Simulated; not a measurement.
# What PBE and CCSD(T) cost for NaBSiH4

NaBSiH4 has 7 atoms, and is taken here as neutral and with spin multiplicity 1. A run at the CCSD(T)/def2-TZVPP level (161 basis functions) needed 27 s, on 2 threads of an Arm Neoverse V1.

Neighbour distances: B–Si 2.00 Å, Na–B 2.49 Å, Si–H 1.50 Å, B–H 1.21 Å. Single points, computed with an electronic-structure code. Settings: def2-TZVPP (161 functions). Each run used 2 threads of an Arm Neoverse V1.
- PBE-D4: 2.0 s; energy −478.65653 hartree
- r²SCAN-D4: 4.3 s; energy −478.89011 hartree
- B3LYP-D4: 3.1 s; energy −479.02555 hartree
- PBE0-D4: 2.5 s; energy −478.70805 hartree, HOMO–LUMO gap 3.22 eV
- ωB97M-V: 11 s; energy −478.90584 hartree
- CCSD(T) (7 frozen orbitals): 27 s; energy −478.19765 hartree, correlation energy −0.46560 hartree

On like hardware and at like settings, r²SCAN-D4 took about 2.1 times as long as PBE-D4, ωB97M-V about 5.2 times and CCSD(T) about 13 times.

The CCSD(T) run was launched with `dft run in.yaml --threads 2 --pin off --events-out ev --progress --plain --max-ram 4352MiB`.

Each time is the wall time of a single run on a host shared with other jobs, which makes it rough. The times of the program are those of a development build of December 2026. Unless noted, its times include a search for a lower state from other starts. Results belong to these settings; their convergence is not shown here.
